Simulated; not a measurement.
# C3H7NSeSi2: results and run times by method

C3H7NSeSi2 (SMILES N#C[SiH2][Se][SiH]1CC1) has 14 atoms, and is taken here as neutral and with spin multiplicity 1. A run at the r²SCAN-D4/def2-SVP level (159 basis functions) finished in 2.5 s, on 4 threads of an Arm Neoverse V1. Every run below took under ten seconds.

Neighbour distances include: Si–Se 2.28 to 2.30 Å, Si–C 1.87 to 1.88 Å, C–N 1.15 Å, C–C 1.54 Å. Single points, computed with an electronic-structure code. Each one ran with 4 threads of an Arm Neoverse V1.

| Method | Basis | Energy (hartree) | Wall time | Notes |
| --- | --- | --- | --- | --- |
| r²SCAN-D4 | def2-SVP (159 functions) | −3153.06181 | 2.5 s | no search from other starts |
| HF | STO-3G (63 functions) | −3114.82420 | 0.32 s |  |

No cost ratio is given, since the runs differ in settings.

The r²SCAN-D4/def2-SVP run was launched with `dft run input.yaml --threads 4 --pin off --max-ram 7830MiB --events-out events.jsonl --progress --plain --runs-dir runs`.

Times are wall-clock times, each measured once on a shared host, where other jobs can slow it. The program was a development build of December 2026, and later builds may differ in speed. Unless noted, its times include a search for a lower state from other starts. The results hold for the settings shown, and need not be converged.
